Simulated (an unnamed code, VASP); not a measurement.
# RbVO3: results and run times by method

The system is a crystal of composition RbVO3.

Cell: 5 atoms, space group P4mm, edges of 3.635, 3.635 and 5.740 Å, angles of 90°, 15.17 Å³ per atom. Single points with forces and stress, run with the unnamed code. Settings: an 8×8×6 k mesh; no spin polarisation. Each one ran with 1 thread of an Arm Neoverse V1.

| Method | Basis | Gap (eV) | Pressure (GPa) | Largest force (eV/Å) | Wall time | Notes |
| --- | --- | --- | --- | --- | --- | --- |
| PBE | PAW, 420 eV | none | 0.0 | 0.002 | 85 s | also bands on a path, DOS, Bader charges, populations and fields on a grid |
| r²SCAN | PAW, 500 eV | 0.11 | −3.8 | 0.526 | 32 s |  |

No cost ratio is given, since the runs differ in settings.

Another cell: 5 atoms, space group P4mm, edges of 3.962, 3.962 and 4.265 Å, angles of 90°, 13.39 Å³ per atom. Single point with forces, stress and populations, run with VASP 6.6.1. Settings: plane waves to 520 eV with PAW (O, Rb_sv, V_sv); a 3×3×3 k mesh; spin-polarised. HSE06 result: gap 1.32 eV, pressure −18.4 GPa, largest force 4.515 eV/Å.

The forces show that the atoms are well away from equilibrium. HSE06 includes a first step with PBE.

Each step of the HSE06 run was launched with `mpirun -np 1 vasp_std > vasp.out`.

Times are wall-clock times, each measured once on a host shared with other jobs, which makes it rough. The times of the unnamed code are those of a development build of December 2026. Gaps are read on the k mesh, which can miss the band edges. The results hold for the settings shown, and need not be converged.
